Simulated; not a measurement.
# How long does HSE06 take for In32O47?

The system is a supercell of composition In32O47 with a charge of +2 per cell. A run at the HSE06 level (79 atoms, 1×1×1 shifted k mesh) finished in 47 s, on one NVIDIA H100 GPU and 4 threads of an AMD EPYC 7R13 (Zen 3).

Cell: 79 atoms, edges of 10.161 Å, angles of 90°, 13.28 Å³ per atom. Single points with forces, populations and analysis of states, run with an electronic-structure code. Settings: a 1×1×1 shifted k mesh; no spin polarisation; symmetry off. Each one ran with one NVIDIA H100 GPU and 4 threads of an AMD EPYC 7R13 (Zen 3).
- LDA (plane waves to 420 eV with PAW): 5.0 s; gap 1.83 eV, largest force 0.138 eV/Å
- PBE (plane waves to 420 eV with PAW): 5.0 s; gap 1.92 eV, largest force 0.196 eV/Å
- r²SCAN (plane waves to 500 eV with PAW): 8.6 s; gap 2.31 eV, largest force 0.065 eV/Å
- HSE06 (plane waves to 420 eV with PAW): 47 s; gap 3.25 eV, largest force 0.214 eV/Å
- PBE0 (plane waves to 420 eV with PAW): 43 s; gap 3.98 eV, largest force 0.210 eV/Å

No ratio to PBE is drawn for r²SCAN, HSE06 or PBE0, because of different settings or a GPU on a shared host. The gap is 1.33 eV wider with HSE06 than with PBE.

The HSE06 run was launched with `dft run in.yaml --threads 4 --pin off --max-ram 42750MiB --runs-dir r --events-out ev --progress --plain --backend cuda --devices 0, --max-vram 37GiB`.

Times are wall-clock times, each measured once on a host shared with other jobs, which makes it rough. Other jobs may have used the GPU too. The times of the program are those of a development build of December 2026. Gaps lie between the cell's highest filled and lowest empty level on the k mesh. The results hold for the settings shown, and need not be converged.
